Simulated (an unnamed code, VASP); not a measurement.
# The cost of calculations on Bi2TeSe2

The system is a crystal of composition Bi2TeSe2. A relaxation of cell and atoms at the r²SCAN+rVV10 level (5 atoms, 6×6×6 k mesh) needed 6.3 min in the unnamed code, on 2 threads of an Arm Neoverse N1.

Starting cell: 5 atoms, space group Immm, edges of 7.673 Å, angles of 147.9°, 135.4° and 56°, 33.44 Å³ per atom. Relaxation of cell and atoms, run with the unnamed code. Further output: fields on a grid. Settings: plane waves to 500 eV with PAW; a 6×6×6 k mesh; no spin polarisation. r²SCAN+rVV10 took 6.3 min on 2 threads of an Arm Neoverse N1. Result: relaxed volume 33.46 Å³/atom, gap 0.50 eV.

The cell is the same as at the start above. Single point with forces and stress, computed with VASP 6.6.1. Settings: plane waves to 500 eV with PAW (Bi_d, Se, Te); a 6×6×6 k mesh; no spin polarisation; PBEsol. Result: gap 0.29 eV, pressure 0.0 GPa, largest force 0.013 eV/Å.

The r²SCAN+rVV10 run was launched with `dft run input.yaml --threads 2 --pin off --max-ram 2211MiB --backend cpu --events-out ev --progress --plain --runs-dir out`.

Each time is the wall time of a single run on a shared host, where other jobs can slow it. The times of the unnamed code are those of a development build of December 2026. Gaps are read on the k mesh, which can miss the band edges. Results belong to these settings; their convergence is not shown here.
